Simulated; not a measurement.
# The cost of calculations on C2HF2O

C2HF2O (SMILES [O-]C(F)=CF) has 6 atoms, and is taken here with a charge of −1 and with spin multiplicity 1. A run at the CCSD(T)/def2-SVPD level (117 basis functions) finished in 16 s, on 2 threads of an Arm Neoverse V1.

Neighbour distances: C–F 1.40 to 1.45 Å, C–O 1.23 Å, C–C 1.37 Å, C–H 1.09 Å. Single points, computed with an electronic-structure code. Each one ran with 2 threads of an Arm Neoverse V1.

| Method | Basis | Energy (hartree) | Correlation energy (hartree) | HOMO–LUMO gap (eV) | Wall time | Notes |
| --- | --- | --- | --- | --- | --- | --- |
| PBE0 | def2-TZVPD (203 functions) | −351.53378 | – | 4.44 | 3.9 s | also forces |
| MP2 | def2-TZVPPD (211 functions) | −351.25687 | −1.06709 | – | 3.6 s | 5 frozen orbitals |
| CCSD(T) | def2-SVPD (117 functions) | −350.68665 | −0.90463 | – | 16 s | 5 frozen orbitals |

No ratio to PBE0/def2-TZVPD is drawn for MP2/def2-TZVPPD or CCSD(T)/def2-SVPD, since the runs differ in settings.

Another geometry was used too. Neighbour distances: C–F 1.40 to 1.46 Å, C–O 1.23 Å, C–C 1.34 Å, C–H 1.08 Å. Single point, run with an electronic-structure code. Settings: def2-SVPD (117 functions); no search from other starts. r²SCAN-D4 took 1.4 s on 2 threads of an Arm Neoverse V1. Result: energy −351.33329 hartree.

The CCSD(T)/def2-SVPD run was launched with `dft run input.yaml --threads 2 --pin off --max-ram 4350MiB --events-out events.jsonl --progress --plain --runs-dir runs`.

Times are wall-clock times, each measured once on a shared host, where other jobs can slow it. The program was a development build of December 2026, and later builds may differ in speed. Unless noted, its times include a search for a lower state from other starts. The results hold for the settings shown, and need not be converged.
